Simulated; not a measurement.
The cost of calculations on Si2NH5Cl4

Si2NH5Cl4 has 12 atoms, and is taken here as neutral and with spin multiplicity 1. A run at the CCSD(T)/def2-TZVPP level needed 12 s, on one NVIDIA H100 GPU and 4 threads of an AMD EPYC 7R13 (Zen 3). Every run below took under a minute.

Neighbour distances: Si–Cl 2.09 to 2.10 Å, Si–N 1.83 to 2.09 Å, Si–H 1.48 to 1.49 Å, N–H 1.02 Å. Single points, computed with an electronic-structure code. Settings: def2-TZVPP. Hardware for each run: one NVIDIA H100 GPU and 4 threads of an AMD EPYC 7R13 (Zen 3).

Method     Energy (hartree)  Dipole (D)  Wall time  Notes
LDA        −2469.14112       5.31        5.9 s      also forces
PBE-D4     −2476.76052       5.27        7.3 s      also forces
B97M-V     −2477.23835       5.30        13 s       also forces
r²SCAN-D4  −2477.67293       5.47        6.6 s      also forces
B3LYP-D4   −2477.99043       5.48        4.6 s      also forces
PBE0-D4    −2476.97014       5.51        12 s       also forces
ωB97M-V    −2477.72044       5.51        5.5 s      also forces
PBE-QIDH   −2476.45275       –           5.7 s
MP2        −2474.77691       –           6.0 s
CCSD(T)    −2474.91819       –           12 s

No ratio to PBE-D4 is drawn for the higher levels, because of different settings or a GPU on a shared host.

Each time is the wall time of a single run on a shared host, where other jobs can slow it. Other jobs may have used the GPU too. The program was a development build of December 2026, and later builds may differ in speed. Unless noted, its times include a search for a lower state from other starts. The results hold for the settings shown, and need not be converged.
